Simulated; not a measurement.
The cost of calculations on C2H4O3Zr

C2H4O3Zr has 10 atoms, and is taken here as neutral and with spin multiplicity 1. A run at the r²SCAN-D4/def2-SVP level (121 basis functions) finished in 3.6 s, on 2 threads of an Arm Neoverse V2. Every run below took under ten seconds.

Neighbour distances include: Zr–O 1.88 to 1.89 Å, Zr–C 2.15 to 2.16 Å, C–O 1.41 Å, C–C 1.36 Å. Single points, run with an electronic-structure code. Each run used 2 threads of an Arm Neoverse V2.

Method     Basis                     Energy (hartree)  HOMO–LUMO gap (eV)  Wall time  Notes
r²SCAN-D4  def2-SVP (121 functions)  −351.04022        3.15                3.6 s      no search from other starts; core potential
HF         STO-3G (56 functions)     −3801.97720       –                   0.54 s

No ratio is drawn from the two times, since the runs differ in settings.

The r²SCAN-D4/def2-SVP run was launched with:
    dft run input.yaml --threads 2 --pin off --max-ram 5220MiB --events-out events.jsonl --progress --plain --runs-dir runs

Each time is the wall time of a single run on a host shared with other jobs, which makes it rough. The program was a development build of December 2026, and later builds may differ in speed. Unless noted, its times include a search for a lower state from other starts. The results hold for the settings shown, and need not be converged.
